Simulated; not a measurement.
# Al2H3OCl at 6 levels of theory: results, times and hardware

Al2H3OCl has 7 atoms, and is taken here as neutral and with spin multiplicity 1. A run at the CCSD(T)/def2-TZVPP level (199 basis functions) needed 52 s, on 2 threads of an Arm Neoverse V2. Every run below took under a minute.

Neighbour distances include: Al–Al 2.77 Å, Al–O 1.72 Å, Cl–H 1.28 Å, Al–H 1.62 Å. No bond of normal length joins Al2H2O and HCl, which come within 2.89 Å. Single points, run with an electronic-structure code. Settings: def2-TZVPP (199 functions). Each run used 2 threads of an Arm Neoverse V2.

| Method | Energy (hartree) | Correlation energy (hartree) | HOMO–LUMO gap (eV) | Wall time | Notes |
| --- | --- | --- | --- | --- | --- |
| PBE-D4 | −1021.62061 | – | – | 2.2 s |  |
| r²SCAN-D4 | −1022.02733 | – | – | 5.5 s |  |
| B3LYP-D4 | −1022.23201 | – | – | 3.0 s |  |
| PBE0-D4 | −1021.69865 | – | 2.69 | 3.4 s |  |
| ωB97M-V | −1022.07519 | – | – | 11 s |  |
| CCSD(T) | −1020.66852 | −0.65290 | – | 52 s | 16 frozen orbitals |

With matching settings and hardware, r²SCAN-D4 took about 2.5 times as long as PBE-D4, ωB97M-V about 5.0 times and CCSD(T) about 24 times.

The CCSD(T) run was launched with `dft run in.yaml --threads 2 --pin off --events-out ev --progress --plain --max-ram 4352MiB`.

Each time is the wall time of a single run on a host shared with other jobs, which makes it rough. The times of the program are those of a development build of December 2026. Unless noted, its times include a search for a lower state from other starts. The results hold for the settings shown, and need not be converged.
